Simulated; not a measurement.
# CH4BrGaSi at 2 levels of theory: results, times and hardware

CH4BrGaSi has 8 atoms, and is taken here as neutral and with spin multiplicity 1. A run at the r²SCAN-D4/def2-SVP level (116 basis functions) needed 4.2 s, on 2 threads of an AMD EPYC 7R43 (Zen 3). Every run below took under ten seconds.

Neighbour distances: Si–Br 2.28 Å, Ga–Si 2.65 Å, Si–C 1.93 Å, C–H 1.09 to 1.10 Å. No bond of normal length joins CH3BrGaSi and H, which come within 2.08 Å. Single points, computed with an electronic-structure code. Hardware for each run: 2 threads of an AMD EPYC 7R43 (Zen 3).
- r²SCAN-D4 (def2-SVP, 116 functions; no search from other starts): 4.2 s; energy −4828.25986 hartree, HOMO–LUMO gap 2.97 eV
- HF (STO-3G, 54 functions): 4.2 s; energy −4770.76569 hartree

No cost ratio is given, since the runs differ in settings.

The r²SCAN-D4/def2-SVP run was launched with `dft run input.yaml --threads 2 --pin off --max-ram 4350MiB --events-out events.jsonl --progress --plain --runs-dir runs`.

Times are wall-clock times, each measured once on a shared host, where other jobs can slow it. The times of the program are those of a development build of December 2026. Unless noted, its times include a search for a lower state from other starts. Results belong to these settings; their convergence is not shown here.
